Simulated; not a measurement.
# Ga34GeN36 at 3 levels of theory: results, times and hardware

The system is a supercell of composition Ga34GeN36 with a charge of −1 per cell. A run at the HSE06 level (71 atoms, 1×1×1 shifted k mesh) needed 73 s, on one NVIDIA H100 GPU and 4 threads of an AMD EPYC 7R13 (Zen 3), building on an earlier run. Every run below took under five minutes.

Cell: 71 atoms, edges of 9.656, 9.656 and 10.487 Å, angles of 90°, 90° and 120°, 11.93 Å³ per atom. Single points with forces, run with an electronic-structure code. Settings: spin-polarised; total moment held. Hardware for each run: one NVIDIA H100 GPU and 4 threads of an AMD EPYC 7R13 (Zen 3).
- PBE (plane waves to 420 eV with PAW (an earlier set); 2×2×2 shifted mesh; started from an earlier run; also populations, field gradients and analysis of states): 18 s; gap 0.13 eV, largest force 0.105 eV/Å, net moment 1.00 μB
- r²SCAN (plane waves to 500 eV with PAW (an earlier set); 2×2×2 shifted mesh): 11 s; gap 0.20 eV, largest force 0.336 eV/Å, net moment 1.00 μB
- HSE06 (plane waves to 420 eV with PAW (an earlier set); 1×1×1 shifted mesh; started from an earlier run; also populations, field gradients and analysis of states): 73 s; gap 0.83 eV, largest force 0.617 eV/Å, net moment 1.00 μB

No ratio to PBE is drawn for r²SCAN or HSE06, since the runs differ in settings. At one k point in this cell, the results of HSE06 may be off.

Times are wall-clock times, each measured once on a host shared with other jobs, which makes it rough. Other jobs may have used the GPU too. The times of the program are those of a development build of December 2026. With spin, its times can include a search for a lower state. Gaps lie between the cell's highest filled and lowest empty level on the k mesh. The 1×1×1 mesh is coarse, and a denser one would cost more. Results belong to these settings; their convergence is not shown here.
